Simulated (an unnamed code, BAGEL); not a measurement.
# What HF and B3LYP5 cost for GaAlH4O

GaAlH4O has 7 atoms, and is taken here with a charge of +1 and with spin multiplicity 2. A run at the B3LYP5/6-31G* level (72 basis functions) needed 2.4 s in the unnamed code, on 2 threads of an Arm Neoverse V2. Every run below took under ten seconds.

Neighbour distances: Ga–O 1.77 Å, Al–O 1.68 Å, Ga–H 1.55 Å, Al–H 1.53 Å. Single point, computed with BAGEL 1.2.2. Settings: STO-3G (36 functions); unrestricted; density fitting with qzvpp-jkfit. HF took 7.5 s on 1 thread of an Arm Neoverse V2. Result: energy −2216.02344 hartree.

Another geometry was used too. Neighbour distances: Ga–O 1.96 Å, Al–O 1.48 Å, Ga–H 1.35 Å, Al–H 1.71 to 1.83 Å. No bond of normal length joins GaAlH3O and H, which come within 1.93 Å. The geometry need not be a minimum. Single point with forces, computed with the unnamed code. Settings: 6-31G* (72 functions); restricted open-shell; no search from other starts. B3LYP5 took 2.4 s on 2 threads of an Arm Neoverse V2. Result: energy −2244.07307 hartree.

The B3LYP5/6-31G* run was launched with `dft run in.yaml --threads 2 --pin off --events-out ev --progress --plain --max-ram 4352MiB`.

Times are wall-clock times, each measured once on a host shared with other jobs, which makes it rough. The unnamed code was a development build of December 2026, and later builds may differ in speed. The results hold for the settings shown, and need not be converged.
